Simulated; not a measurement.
# What r²SCAN0 and ωB97 cost for CH6BrNSi

CH6BrNSi has 10 atoms, and is taken here with a charge of −1 and with spin multiplicity 2. A run at the ωB97/aug-cc-pVTZ level (339 basis functions) took 25 s, on 4 threads of a virtual AMD Turin.

Neighbour distances include: Si–Br 2.25 Å, Si–N 1.70 Å, C–N 1.45 Å, Si–H 1.48 Å. Single points, run with an electronic-structure code. Each one ran with 4 threads of a virtual AMD Turin.
- r²SCAN0 (cc-pVTZ-DK, 221 functions; unrestricted): 24 s; energy −2992.79028 hartree
- ωB97 (aug-cc-pVTZ, 339 functions; restricted open-shell; no search from other starts; also forces): 25 s; energy −2960.37706 hartree

No cost ratio is given, since the runs differ in settings.

The ωB97/aug-cc-pVTZ run was launched with `dft run in.yaml --threads 4 --pin off --events-out ev --progress --plain --max-ram 10444MiB`.

Times are wall-clock times, each measured once on a shared host, where other jobs can slow it. The program was a development build of December 2026, and later builds may differ in speed. Unless noted, its times include a search for a lower state from other starts. Results belong to these settings; their convergence is not shown here.
